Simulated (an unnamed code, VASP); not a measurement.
How long does r²SCAN take for EuRh2Si2?

The system is a crystal of composition EuRh2Si2. A run at the r²SCAN level (5 atoms, 11×11×11 k mesh) took 1.8 h in VASP, with 4 MPI ranks on an AMD EPYC 7R43 (Zen 3).

Starting cell: 5 atoms, space group I4/mmm, edges of 5.882 Å, angles of 139.2°, 139.2° and 59°, 17.19 Å³ per atom. Relaxation of cell and atoms, computed with the unnamed code. Further output: populations. Settings: plane waves to 420 eV with PAW; a 6×6×6 k mesh; spin-polarised; PBE. Result: relaxed volume 17.22 Å³/atom, no gap, net moment 6.81 μB.

Another cell: 5 atoms, space group I4/mmm, edges of 5.869 Å, angles of 139.2°, 139.2° and 59.1°, 17.09 Å³ per atom. Single point with forces, stress and populations, computed with VASP 6.6.1. Settings: plane waves to 520 eV with PAW (Eu, Rh_pv, Si); an 11×11×11 k mesh; spin-polarised. r²SCAN took 1.8 h with 4 MPI ranks on an AMD EPYC 7R43 (Zen 3). Result: no gap, pressure 0.0 GPa, largest force 0.054 eV/Å, net moment 6.89 μB.

The time of r²SCAN includes a first step with PBE, which took 26 min. A busy host probably lengthened the run of r²SCAN.

Each step of the r²SCAN run was launched with:
    mpirun -np 4 vasp_std > vasp.out

Times are wall-clock times, each measured once on a host shared with other jobs, which makes it rough. The unnamed code was a development build of December 2026. Results belong to these settings; their convergence is not shown here.
